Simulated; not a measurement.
# Ga48N47HSe at 2 levels of theory: results, times and hardware

The system is a supercell of composition Ga48N47HSe with a charge of +1 per cell. A run at the HSE06 level (97 atoms, 1×1×1 shifted k mesh) took 73 s, on one NVIDIA GB200 GPU and 8 threads of an Arm Neoverse V2. Every run below took under five minutes.

Cell: 97 atoms, edges of 9.548, 11.025 and 10.371 Å, angles of 90°, 11.26 Å³ per atom. Single point with forces, populations and analysis of states, run with an electronic-structure code. Settings: plane waves to 420 eV with PAW; a 1×1×1 shifted k mesh; spin-polarised; symmetry off. HSE06 took 73 s on one NVIDIA GB200 GPU and 8 threads of an Arm Neoverse V2. Result: gap 2.73 eV, largest force 0.205 eV/Å, net moment 1.00 μB.

Starting cell: 97 atoms, edges of 9.548, 11.025 and 10.371 Å, angles of 90°, 11.26 Å³ per atom. Its atoms' positions may differ from those above. Relaxation of the atoms, computed with an electronic-structure code. Further output: populations. Settings: plane waves to 420 eV with PAW; a 1×1×1 shifted k mesh; spin-polarised; symmetry off. PBEsol took 8.8 s on one NVIDIA GB200 GPU and 8 threads of an Arm Neoverse V2. Result: gap 1.24 eV, net moment 1.00 μB.

The HSE06 run was launched with `dft run in.yaml --threads 8 --pin off --max-ram 118750MiB --runs-dir r --events-out ev --progress --plain --backend cuda --devices 0, --max-vram 170GiB`.

Times are wall-clock times, each measured once on a shared host, where other jobs can slow it. Other jobs may have used the GPU too. The program was a development build of December 2026, and later builds may differ in speed. With spin, its times can include a search for a lower state. Gaps lie between the cell's highest filled and lowest empty level on the k mesh. The results hold for the settings shown, and need not be converged.
